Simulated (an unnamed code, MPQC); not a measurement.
# How long does PBE50 take for LiI?

LiI has 2 atoms, and is taken here with a charge of −1 and with spin multiplicity 2. A run at the PBE50/STO-3G level (34 basis functions) needed 16 s in MPQC, on 1 thread of an Arm Neoverse V2, building on an earlier run. Every run below took under a minute.

Neighbour distances: Li–I 2.39 Å. Single point, computed with MPQC 2.3.1. Settings: STO-3G (34 functions); unrestricted; started from an earlier run. PBE50 took 16 s on 1 thread of an Arm Neoverse V2. Result: energy −6864.09071 hartree.

The geometry is the same as above. Single point with forces, run with the unnamed code. Settings: ANO-RCC-VQZP (148 functions); unrestricted. BLYP took 13 s on 1 thread of an Arm Neoverse V1. Result: energy −7123.49391 hartree.

The PBE50/STO-3G run was launched with `mpqc input.in > input.out`.

Each time is the wall time of a single run on a shared host, where other jobs can slow it. The times of the unnamed code are those of a development build of December 2026. Unless noted, its times include a search for a lower state from other starts. Results belong to these settings; their convergence is not shown here.
